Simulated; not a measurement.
Timings for Mg32AuS32: PBEsol and HSE06

The system is a supercell of composition Mg32AuS32 with a charge of +1 per cell. A run at the HSE06 level (65 atoms, 1×1×1 shifted k mesh) needed 19 s, on one NVIDIA GB200 GPU and 8 threads of an Arm Neoverse V2. Every run below took under a minute.

Cell: 65 atoms, edges of 11.303 Å, angles of 90°, 22.22 Å³ per atom. Single point with forces, populations and analysis of states, computed with an electronic-structure code. Settings: plane waves to 420 eV with PAW; a 1×1×1 shifted k mesh; no spin polarisation; symmetry off. HSE06 took 19 s on one NVIDIA GB200 GPU and 8 threads of an Arm Neoverse V2. Result: gap 3.32 eV, largest force 0.070 eV/Å.

Starting cell: 65 atoms, edges of 11.303 Å, angles of 90°, 22.22 Å³ per atom. Its atoms' positions may differ from those above. Relaxation of the atoms, computed with an electronic-structure code. Further output: populations. Settings: plane waves to 420 eV with PAW; a 1×1×1 shifted k mesh; no spin polarisation; symmetry off. PBEsol took 3.5 s on one NVIDIA GB200 GPU and 8 threads of an Arm Neoverse V2. Result: gap 2.18 eV.

The HSE06 run was launched with:
    dft run in.yaml --threads 8 --pin off --max-ram 118750MiB --runs-dir r --events-out ev --progress --plain --backend cuda --devices 0, --max-vram 170GiB

Each time is the wall time of a single run on a host shared with other jobs, which makes it rough. Other jobs may have used the GPU too. The times of the program are those of a development build of December 2026. Gaps lie between the cell's highest filled and lowest empty level on the k mesh. Results belong to these settings; their convergence is not shown here.
